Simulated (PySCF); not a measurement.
# What OLYP and PBE0 cost for C6H12O2

C6H12O2 (SMILES CC1COCC(C)O1) has 20 atoms, and is taken here as neutral and with spin multiplicity 1. An NMR calculation at the PBE0/pcSseg-1 level (196 basis functions) took 26 s in PySCF, on 1 thread of an Arm Neoverse V2.

Neighbour distances: C–O 1.41 to 1.42 Å, C–C 1.52 to 1.53 Å, C–H 1.09 to 1.10 Å. NMR calculations, computed with PySCF 2.14.0 (with in-house routines). Settings: pcSseg-1 (196 functions); density fitting. Each one ran with 1 thread of an Arm Neoverse V2.

| Method | Mean C shielding (ppm) | Mean H shielding (ppm) | HOMO–LUMO gap (eV) | Wall time | Notes |
| --- | --- | --- | --- | --- | --- |
| OLYP | 125.7 | 29.41 | 5.88 | 39 s |  |
| PBE0 | 129.8 | 29.42 | 8.37 | 26 s | also field gradients |

No cost ratio is given, since the runs differ in settings.

Times are wall-clock times, each measured once on a host shared with other jobs, which makes it rough. The results hold for the settings shown, and need not be converged.
